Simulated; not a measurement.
# C2H9GaGeO: results and run times by method

C2H9GaGeO (SMILES [CH3][Ga]([CH3])[O][GeH3]) has 14 atoms, and is taken here as neutral and with spin multiplicity 1. A run at the CCSD(T)/def2-SVP level (151 basis functions) finished in 37 s, on 4 threads of an Arm Neoverse V1. Every run below took under a minute.

Neighbour distances include: Ge–O 1.76 Å, Ga–O 1.80 Å, Ga–C 1.96 Å, Ge–H 1.54 to 1.55 Å. Single points, computed with an electronic-structure code. Each run used 4 threads of an Arm Neoverse V1.

| Method | Basis | Energy (hartree) | Correlation energy (hartree) | HOMO–LUMO gap (eV) | Dipole (D) | Wall time | Notes |
| --- | --- | --- | --- | --- | --- | --- | --- |
| LDA | def2-TZVPP (315 functions) | −4151.30618 | – | 5.01 | – | 2.2 s |  |
| BLYP-D4 | def2-TZVPP (315 functions) | −4158.90335 | – | 5.02 | – | 3.6 s |  |
| B97M-V | def2-TZVPP (315 functions) | −4158.05250 | – | 5.56 | – | 17 s |  |
| r²SCAN-D4 | def2-TZVPP (315 functions) | −4158.72268 | – | 5.67 | 1.51 | 9.0 s | also forces |
| CAM-B3LYP-D4 | def2-TZVPP (315 functions) | −4159.00435 | – | 9.46 | – | 8.5 s |  |
| HSE06-D4 | def2-TZVPP (315 functions) | −4158.12541 | – | 6.47 | – | 7.5 s |  |
| PBE0-D4 | def2-TZVPP (315 functions) | −4158.13497 | – | 7.23 | – | 7.0 s |  |
| B2PLYP | def2-TZVPP (315 functions) | −4157.96654 | – | – | – | 11 s | 21 frozen orbitals |
| MP2 | def2-TZVPP (315 functions) | −4155.66622 | −1.09163 | – | – | 8.0 s | 21 frozen orbitals |
| RPA@PBE | def2-TZVPP (315 functions) | −4156.23900 | −1.75739 | – | – | 12 s | 21 frozen orbitals |
| CCSD(T) | def2-SVP (151 functions) | −4154.86854 | −0.99165 | – | – | 37 s | 21 frozen orbitals |

At the same numerical settings on the same kind of machine, B2PLYP/def2-TZVPP took about 4.9 times as long as LDA/def2-TZVPP, MP2/def2-TZVPP about 3.6 times and RPA@PBE/def2-TZVPP about 5.1 times. No ratio to LDA/def2-TZVPP is drawn for r²SCAN-D4/def2-TZVPP or CCSD(T)/def2-SVP, since the runs differ in settings.

The CCSD(T)/def2-SVP run was launched with `dft run in.yaml --threads 4 --pin off --events-out ev --progress --plain --max-ram 10444MiB`.

Each time is the wall time of a single run on a shared host, where other jobs can slow it. The times of the program are those of a development build of December 2026. Unless noted, its times include a search for a lower state from other starts. Results belong to these settings; their convergence is not shown here.
